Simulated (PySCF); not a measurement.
# The cost of calculations on DyO2

DyO2 has 3 atoms, and is taken here with a charge of +1 and with spin multiplicity 1. A run at the TPSSh level (61 basis functions) took 2.0 s in PySCF, on 2 threads of an Arm Neoverse V2, building on an earlier run. Every run below took under ten seconds.

Neighbour distances: Dy–O 1.98 Å, O–O 1.50 Å. Single points with forces, run with PySCF 2.14.0. Settings: Dy lcecp-1-SVP with ECP55, O def2-SVP (61 functions); density fitting; 9 f electrons in the core, outside the multiplicity; started from an earlier run. Each run used 2 threads of an Arm Neoverse V2.

| Method | Energy (hartree) | HOMO–LUMO gap (eV) | Wall time |
| --- | --- | --- | --- |
| BP86 | −187.18521 | 2.42 | 1.6 s |
| TPSS | −187.14698 | 2.43 | 2.2 s |
| HF | −185.93681 | 9.98 | 0.90 s |
| TPSSh | −187.11334 | 3.22 | 2.0 s |

No ratio to BP86 is drawn for TPSS or TPSSh, because of a start from an earlier run.

The TPSSh run was launched with `OMP_NUM_THREADS=2 python run.py`.

Times are wall-clock times, each measured once on a host shared with other jobs, which makes it rough. Results belong to these settings; their convergence is not shown here.
